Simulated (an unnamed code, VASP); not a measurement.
# MgSiS3: results and run times by method

The system is a crystal of composition MgSiS3. A relaxation of cell and atoms at the r²SCAN+rVV10 level (5 atoms, 6×6×6 k mesh) took 6.9 min in VASP, with 1 MPI rank on an Intel Xeon (Emerald Rapids).

Starting cell: 5 atoms, space group Pm-3m, edges of 4.505 Å, angles of 90°, 18.29 Å³ per atom. Relaxation of cell and atoms, computed with VASP 6.6.1. Settings: plane waves to 660 eV with PAW (Mg, S, Si); a 6×6×6 k mesh; no spin polarisation. r²SCAN+rVV10 took 6.9 min with 1 MPI rank on an Intel Xeon (Emerald Rapids). Result: relaxed volume 18.50 Å³/atom, no gap.

The time of r²SCAN+rVV10 includes a first relaxation with PBE, which took 41 s.

Starting cell: 5 atoms, space group Pm-3m, edges of 4.357 Å, angles of 90°, 16.54 Å³ per atom. Relaxation of cell and atoms, run with the unnamed code. Settings: plane waves to 420 eV with PAW; a 6×6×6 k mesh; no spin polarisation; PBEsol. Result: relaxed volume 18.29 Å³/atom, no gap.

Each step of the r²SCAN+rVV10 run was launched with `mpirun -np 1 vasp_std > vasp.out`.

Each time is the wall time of a single run on a host shared with other jobs, which makes it rough. The unnamed code was a development build of December 2026. Results belong to these settings; their convergence is not shown here.
